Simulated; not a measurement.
# PbF3 at 2 levels of theory: results, times and hardware

The system is a crystal of composition PbF3. A relaxation of cell and atoms at the r²SCAN level (4 atoms, 6×6×6 k mesh) needed 72 s, on 1 thread of an Arm Neoverse V1.

Starting cell: 4 atoms, space group I4/mmm, edges of 5.084 Å, angles of 135.6°, 135.6° and 64.7°, 15.89 Å³ per atom. Relaxations of cell and atoms, computed with an electronic-structure code. Settings: a 6×6×6 k mesh; no spin polarisation. Each one ran with 1 thread of an Arm Neoverse V1.

| Method | Basis | Relaxed volume (Å³/atom) | Gap (eV) | Wall time |
| --- | --- | --- | --- | --- |
| PBE | PAW, 420 eV | 12.37 | none | 24 s |
| r²SCAN | PAW, 500 eV | 11.52 | none | 72 s |

No cost ratio is given, since the runs differ in settings.

The r²SCAN run was launched with `dft run input.yaml --threads 1 --pin off --max-ram 3072MiB --backend cpu --events-out ev --progress --plain --runs-dir out`.

Each time is the wall time of a single run on a host shared with other jobs, which makes it rough. The times of the program are those of a development build of December 2026. The results hold for the settings shown, and need not be converged.
